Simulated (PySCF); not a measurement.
# The cost of calculations on CH6ClGe

CH6ClGe (SMILES [ClH+][CH2][GeH3]) has 9 atoms, and is taken here with a charge of +1 and with spin multiplicity 1. An NMR calculation at the PBE0/pcSseg-1 level (112 basis functions) needed 11 s in PySCF, on 1 thread of an Intel Xeon at 2.7 GHz. Every run below took under a minute.

Neighbour distances include: Ge–C 2.01 Å, C–Cl 1.88 Å, Ge–H 1.53 Å, Cl–H 1.31 Å. NMR calculation, run with PySCF 2.14.0 (with in-house routines). Settings: pcSseg-1 (112 functions); density fitting. PBE0 took 11 s on 1 thread of an Intel Xeon at 2.7 GHz. Result: mean C shielding 104.2 ppm, mean H shielding 26.19 ppm, HOMO–LUMO gap 7.73 eV.

The geometry is the same as above. Single point, run with PySCF 2.14.0 (with in-house routines). Settings: def2-TZVPD (191 functions); density fitting. ωB97X-D3(BJ) took 14 s on 1 thread of an Intel Xeon at 2.7 GHz. Result: energy −2578.59154 hartree, HOMO–LUMO gap 12.32 eV.

Times are wall-clock times, each measured once on a shared host, where other jobs can slow it. Results belong to these settings; their convergence is not shown here.
